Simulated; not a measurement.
# How long does HSE06 take for In32O46?

The system is a supercell of composition In32O46. A run at the HSE06 level (78 atoms, 1×1×1 shifted k mesh) took 26 s, on one NVIDIA GB200 GPU and 8 threads of an Arm Neoverse V2. Every run below took under a minute.

Cell: 78 atoms, edges of 10.161 Å, angles of 90°, 13.45 Å³ per atom. Single points with forces, populations and analysis of states, computed with an electronic-structure code. Settings: a 1×1×1 shifted k mesh; no spin polarisation; symmetry off. Each run used one NVIDIA GB200 GPU and 8 threads of an Arm Neoverse V2.

| Method | Basis | Gap (eV) | Largest force (eV/Å) | Wall time |
| --- | --- | --- | --- | --- |
| r²SCAN | PAW, 500 eV | 0.64 | 0.154 | 4.0 s |
| HSE06 | PAW, 420 eV | 0.85 | 0.157 | 26 s |

No ratio is drawn from the two times, since the runs differ in settings. At one k point in this cell, the results of HSE06 may be off.

The HSE06 run was launched with `dft run in.yaml --threads 8 --pin off --max-ram 118750MiB --runs-dir r --events-out ev --progress --plain --backend cuda --devices 0, --max-vram 170GiB`.

Times are wall-clock times, each measured once on a shared host, where other jobs can slow it. Other jobs may have used the GPU too. The program was a development build of December 2026, and later builds may differ in speed. Gaps lie between the cell's highest filled and lowest empty level on the k mesh. The results hold for the settings shown, and need not be converged.
